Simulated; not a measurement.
# Au4Si at 6 levels of theory: results, times and hardware

Au4Si has 5 atoms, and is taken here as neutral and with spin multiplicity 3, which need not be its ground state. A run at the MP2/def2-TZVP level (197 basis functions) finished in 20 s, on 4 threads of an Intel Xeon Platinum 8259CL (Cascade Lake), building on an earlier run. Every run below took under a minute.

Neighbour distances: Au–Au 3.08 Å, Au–Si 2.32 to 2.38 Å. Single points, computed with an electronic-structure code. Settings: def2-TZVP (197 functions); unrestricted; no search from other starts; core potential; started from an earlier run. Each one ran with 4 threads of an Intel Xeon Platinum 8259CL (Cascade Lake).
- PBE-D4: 7.5 s; energy −832.59001 hartree
- r²SCAN-D4: 19 s; energy −832.75957 hartree
- B3LYP-D4: 19 s; energy −832.76118 hartree
- PBE0-D4: 19 s; energy −832.39847 hartree
- r²SCAN0-D4: 31 s; energy −832.49159 hartree
- MP2 (5 frozen orbitals): 20 s; energy −830.02531 hartree, correlation energy −1.90419 hartree

No ratio to PBE-D4 is drawn for the higher levels, because of a start from an earlier run. ⟨S²⟩ of the unrestricted determinant reaches 2.17, against 2.00 for a pure spin state.

The MP2 run was launched with `dft run in.yaml --threads 4 --pin off --events-out ev --progress --plain --max-ram 8704MiB`.

Each time is the wall time of a single run on a host shared with other jobs, which makes it rough. The times of the program are those of a development build of December 2026. Results belong to these settings; their convergence is not shown here.
